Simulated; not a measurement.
# The cost of calculations on AlSiPH6

AlSiPH6 (SMILES [SiH3][AlH][PH2]) has 9 atoms, and is taken here as neutral and with spin multiplicity 3, which need not be its ground state. A run at the r²SCAN-D4/def2-SVP level (84 basis functions) finished in 3.9 s, on 1 thread of an AMD EPYC 7R43 (Zen 3). Every run below took under a minute.

Neighbour distances include: Al–P 2.32 Å, Al–Si 2.42 Å, P–H 1.40 Å, Si–H 1.48 Å. Single point, computed with an electronic-structure code. Settings: def2-SVP (84 functions); unrestricted; no search from other starts. r²SCAN-D4 took 3.9 s on 1 thread of an AMD EPYC 7R43 (Zen 3). Result: energy −876.38083 hartree.

Another geometry was used too. Neighbour distances include: Al–P 2.44 Å, Al–Si 2.58 Å, P–H 1.49 Å, Si–H 1.56 to 1.57 Å. The geometry need not be a minimum. Single point with forces, computed with an electronic-structure code. Settings: STO-3G (33 functions); unrestricted. B3LYP5 took 13 s on 2 threads of an Arm Neoverse V1. Result: energy −866.32226 hartree, dipole 2.78 D.

The r²SCAN-D4/def2-SVP run was launched with `dft run input.yaml --threads 1 --pin off --max-ram 2610MiB --events-out events.jsonl --progress --plain --runs-dir runs`.

Each time is the wall time of a single run on a shared host, where other jobs can slow it. The program was a development build of December 2026, and later builds may differ in speed. Unless noted, its times include a search for a lower state from other starts. The results hold for the settings shown, and need not be converged.
